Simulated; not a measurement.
# The cost of calculations on CH3SSi

CH3SSi (SMILES [SiH3][C+]=S) has 6 atoms, and is taken here with a charge of +1 and with spin multiplicity 1. A run at the CCSD(T)/def2-TZVPP level (157 basis functions) took 12 s, on 2 threads of an Arm Neoverse V2.

Neighbour distances: C–S 1.49 Å, Si–C 1.91 Å, Si–H 1.48 Å. Single points, run with an electronic-structure code. Settings: def2-TZVPP (157 functions). Hardware for each run: 2 threads of an Arm Neoverse V2.
- PBE-D4: 1.2 s; energy −726.92228 hartree
- r²SCAN-D4: 3.1 s; energy −727.21290 hartree
- B3LYP-D4: 1.8 s; energy −727.34036 hartree
- PBE0-D4: 1.6 s; energy −726.97873 hartree, HOMO–LUMO gap 6.42 eV
- ωB97M-V: 6.0 s; energy −727.23073 hartree
- CCSD(T) (11 frozen orbitals): 12 s; energy −726.29240 hartree, correlation energy −0.48667 hartree

On like hardware and at like settings, r²SCAN-D4 took about 2.6 times as long as PBE-D4, ωB97M-V about 5.0 times and CCSD(T) about 9.6 times.

The CCSD(T) run was launched with `dft run in.yaml --threads 2 --pin off --events-out ev --progress --plain --max-ram 4352MiB`.

Each time is the wall time of a single run on a host shared with other jobs, which makes it rough. The times of the program are those of a development build of December 2026. Unless noted, its times include a search for a lower state from other starts. Results belong to these settings; their convergence is not shown here.
